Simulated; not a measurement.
# C5H8N2S: results and run times by method

C5H8N2S (SMILES CSc1n[nH]cc1C) has 16 atoms, and is taken here as neutral and with spin multiplicity 1. A run at the r²SCAN-D4/def2-SVP level (156 basis functions) finished in 2.7 s, on 4 threads of an Arm Neoverse V1. Every run below took under ten seconds.

Neighbour distances include: C–S 1.74 to 1.81 Å, N–N 1.34 Å, C–N 1.32 to 1.35 Å, C–C 1.37 to 1.49 Å. Single points, run with an electronic-structure code. Each run used 4 threads of an Arm Neoverse V1.

| Method | Basis | Energy (hartree) | Wall time | Notes |
| --- | --- | --- | --- | --- |
| r²SCAN-D4 | def2-SVP (156 functions) | −702.47819 | 2.7 s | no search from other starts |
| HF | STO-3G (52 functions) | −692.32429 | 0.26 s |  |

No cost ratio is given, since the runs differ in settings.

The r²SCAN-D4/def2-SVP run was launched with `dft run input.yaml --threads 4 --pin off --max-ram 7830MiB --events-out events.jsonl --progress --plain --runs-dir runs`.

Times are wall-clock times, each measured once on a shared host, where other jobs can slow it. The program was a development build of December 2026, and later builds may differ in speed. Unless noted, its times include a search for a lower state from other starts. Results belong to these settings; their convergence is not shown here.
